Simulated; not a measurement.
CH3AlFK: results and run times by method

CH3AlFK (SMILES F[CH2][AlH][K]) has 7 atoms, and is taken here as neutral and with spin multiplicity 1. A run at the r²SCAN-D4/def2-SVP level (85 basis functions) finished in 1.9 s, on 2 threads of an Arm Neoverse V1. Every run below took under ten seconds.

Neighbour distances include: K–Al 3.06 Å, Al–C 2.05 Å, C–F 1.44 Å, Al–H 1.60 Å. Single points, computed with an electronic-structure code. Each run used 2 threads of an Arm Neoverse V1.

Method     Basis                    Energy (hartree)  Wall time  Notes
r²SCAN-D4  def2-SVP (85 functions)  −981.66317        1.9 s      no search from other starts
HF         STO-3G (35 functions)    −969.24206        0.16 s

No cost ratio is given, since the runs differ in settings.

The r²SCAN-D4/def2-SVP run was launched with:
    dft run input.yaml --threads 2 --pin off --max-ram 4350MiB --events-out events.jsonl --progress --plain --runs-dir runs

Each time is the wall time of a single run on a host shared with other jobs, which makes it rough. The program was a development build of December 2026, and later builds may differ in speed. Unless noted, its times include a search for a lower state from other starts. The results hold for the settings shown, and need not be converged.
